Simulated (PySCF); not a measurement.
How long does PBE0 take for C4H13GeN?

C4H13GeN (SMILES CCC[N](C)[GeH3]) has 19 atoms, and is taken here as neutral and with spin multiplicity 1. A TDDFT calculation at the PBE0/def2-SVPD level (242 basis functions) needed 34 s in PySCF, on 1 thread of an AMD EPYC 9R14 (Zen 4). Every run below took under a minute.

Neighbour distances include: Ge–N 1.83 Å, C–N 1.44 Å, C–C 1.52 to 1.53 Å, Ge–H 1.54 to 1.55 Å. TDDFT calculation with polarisability, computed with PySCF 2.14.0 (with in-house routines). Settings: def2-SVPD (242 functions); density fitting; continuum solvent, acetonitrile. CAM-B3LYP (6 singlets) took 37 s on 1 thread of an Intel Xeon 6975P-C (Granite Rapids). Result: lowest singlet excitation 5.52 eV, HOMO–LUMO gap 8.40 eV.

Another geometry was used too. Neighbour distances include: Ge–N 1.81 Å, C–N 1.44 to 1.45 Å, C–C 1.52 to 1.53 Å, Ge–H 1.49 to 1.51 Å. TDDFT calculation with polarisability and fields on a grid, run with PySCF 2.14.0 (with in-house routines). Settings: def2-SVPD (242 functions); density fitting. PBE0 (6 singlets and 2 triplets) took 34 s on 1 thread of an AMD EPYC 9R14 (Zen 4). Result: lowest singlet excitation 5.29 eV, HOMO–LUMO gap 6.48 eV.

Each time is the wall time of a single run on a host shared with other jobs, which makes it rough. Results belong to these settings; their convergence is not shown here.
